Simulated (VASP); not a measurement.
# KNaH2 at 2 levels of theory: results, times and hardware

The system is a crystal of composition KNaH2. A run at the HSE06 level (4 atoms, 4×4×4 k mesh) finished in 20 min in VASP, on one NVIDIA H100 GPU and 1 MPI rank on an AMD EPYC 7R13 (Zen 3).

Cell: 4 atoms, space group P-4m2, edges of 4.478, 4.478 and 3.846 Å, angles of 90°, 19.28 Å³ per atom. Single point with forces and stress, run with VASP 6.6.1. Settings: plane waves to 520 eV with PAW (H, K_sv, Na_pv); a 4×4×4 k mesh; no spin polarisation. HSE06 took 20 min on one NVIDIA H100 GPU and 1 MPI rank on an AMD EPYC 7R13 (Zen 3). Result: gap 3.21 eV, pressure 0.5 GPa, largest force 0.010 eV/Å.

The time of HSE06 includes a first step with PBE, which took 34 s.

Starting cell: 4 atoms, edges of 4.501, 4.478 and 3.846 Å, angles of 90°, 19.38 Å³ per atom. Relaxation of the atoms, computed with VASP 6.6.1. Settings: plane waves to 520 eV with PAW (H, K_sv, Na_pv); a 6×6×6 k mesh; no spin polarisation. PBEsol took 2.6 min with 1 MPI rank on an Intel Xeon Platinum 8259CL (Cascade Lake). Result: gap 2.09 eV.

Each step of the HSE06 run was launched with `mpirun -np 1 vasp_std > vasp.out`.

Times are wall-clock times, each measured once on a shared host, where other jobs can slow it. Other jobs may have used the GPU too. Gaps are read on the k mesh, which can miss the band edges. Results belong to these settings; their convergence is not shown here.
